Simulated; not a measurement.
C2H3FS: results and run times by method

C2H3FS (SMILES CC(F)=S) has 7 atoms, and is taken here as neutral and with spin multiplicity 1. A run at the CCSD(T)/def2-TZVP level (148 basis functions) needed 15 s, on 1 thread of an Intel Xeon 6975P-C (Granite Rapids). Every run below took under a minute.

Neighbour distances: C–S 1.61 Å, C–F 1.33 Å, C–C 1.49 Å, C–H 1.09 to 1.10 Å. Single points, computed with an electronic-structure code. Each run used 1 thread of an Intel Xeon 6975P-C (Granite Rapids).

Method   Basis                       Energy (hartree)  Correlation energy (hartree)  HOMO–LUMO gap (eV)  Dipole (D)  Wall time  Notes
PBE0     def2-TZVPD (187 functions)  −575.79527        –                             5.07                2.50        4.2 s      also forces
CCSD(T)  def2-TZVP (148 functions)   −575.31807        −0.80124                      –                   –           15 s       8 frozen orbitals

No cost ratio is given, since the runs differ in settings.

Another geometry was used too. Neighbour distances: C–S 1.61 Å, C–F 1.34 Å, C–C 1.48 Å, C–H 1.09 Å. Single point, run with an electronic-structure code. Settings: def2-SVP (75 functions); no search from other starts. r²SCAN-D4 took 0.90 s on 1 thread of an Intel Xeon 6975P-C (Granite Rapids). Result: energy −575.65886 hartree.

The CCSD(T)/def2-TZVP run was launched with:
    dft run input.yaml --threads 1 --pin off --max-ram 2610MiB --events-out events.jsonl --progress --plain --runs-dir runs

Each time is the wall time of a single run on a host shared with other jobs, which makes it rough. The program was a development build of December 2026, and later builds may differ in speed. Unless noted, its times include a search for a lower state from other starts. The results hold for the settings shown, and need not be converged.
